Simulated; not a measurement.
# The cost of calculations on AlSiN2

AlSiN2 (SMILES [N-]1[N]2[Si][Al]12) has 4 atoms, and is taken here with a charge of −1 and with spin multiplicity 1. A run at the r²SCAN-D4/def2-SVPD level (88 basis functions) took 2.3 s, on 1 thread of an Arm Neoverse V1. Every run below took under ten seconds.

Neighbour distances: Al–Si 2.43 Å, Si–N 1.65 Å, Al–N 1.82 to 2.08 Å, N–N 1.32 Å. Single points, computed with an electronic-structure code. Each one ran with 1 thread of an Arm Neoverse V1.
- r²SCAN-D4 (def2-SVPD, 88 functions; no search from other starts): 2.3 s; energy −641.04114 hartree
- HF (STO-3G, 28 functions): 0.14 s; energy −631.75075 hartree

No cost ratio is given, since the runs differ in settings.

The r²SCAN-D4/def2-SVPD run was launched with `dft run input.yaml --threads 1 --pin off --max-ram 2610MiB --events-out events.jsonl --progress --plain --runs-dir runs`.

Times are wall-clock times, each measured once on a host shared with other jobs, which makes it rough. The program was a development build of December 2026, and later builds may differ in speed. Unless noted, its times include a search for a lower state from other starts. Results belong to these settings; their convergence is not shown here.
